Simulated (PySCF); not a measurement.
# What revPBE and B3LYP cost for LaN2H4

LaN2H4 has 7 atoms, and is taken here with a charge of +1 and with spin multiplicity 1. A run at the B3LYP level (81 basis functions) took 5.4 s in PySCF, on 2 threads of an Arm Neoverse N1, building on an earlier run. Every run below took under a minute.

Neighbour distances: La–N 2.19 Å, La–H 2.89 to 2.95 Å, N–H 1.02 Å. Single points with forces, computed with PySCF 2.14.0. Settings: La lcecp-1-SVP with ECP46, N def2-SVP, H def2-SVP (81 functions); density fitting; started from an earlier run. Each run used 2 threads of an Arm Neoverse N1.
- M06-L: 7.9 s; energy −143.23863 hartree, HOMO–LUMO gap 4.22 eV
- B3LYP: 5.4 s; energy −143.26576 hartree, HOMO–LUMO gap 4.66 eV

No ratio is drawn from the two times, because of a start from an earlier run.

Another geometry was used too. Neighbour distances: La–N 2.20 Å, La–H 2.91 to 2.96 Å, N–H 1.02 Å. Single points with forces, computed with PySCF 2.14.0. Settings: La def2-SVP with ECP46, N def2-SVP, H def2-SVP (80 functions); density fitting; started from an earlier run. Hardware for each run: 2 threads of an Intel Xeon at 2.5 GHz (Skylake/Cascade Lake).
- revPBE: 11 s; energy −143.26445 hartree, HOMO–LUMO gap 3.26 eV
- HF: 3.1 s; energy −142.15279 hartree, HOMO–LUMO gap 10.14 eV

No cost ratio is given, because of a start from an earlier run.

The B3LYP run was launched with `OMP_NUM_THREADS=2 python run.py`.

Times are wall-clock times, each measured once on a host shared with other jobs, which makes it rough. Results belong to these settings; their convergence is not shown here.
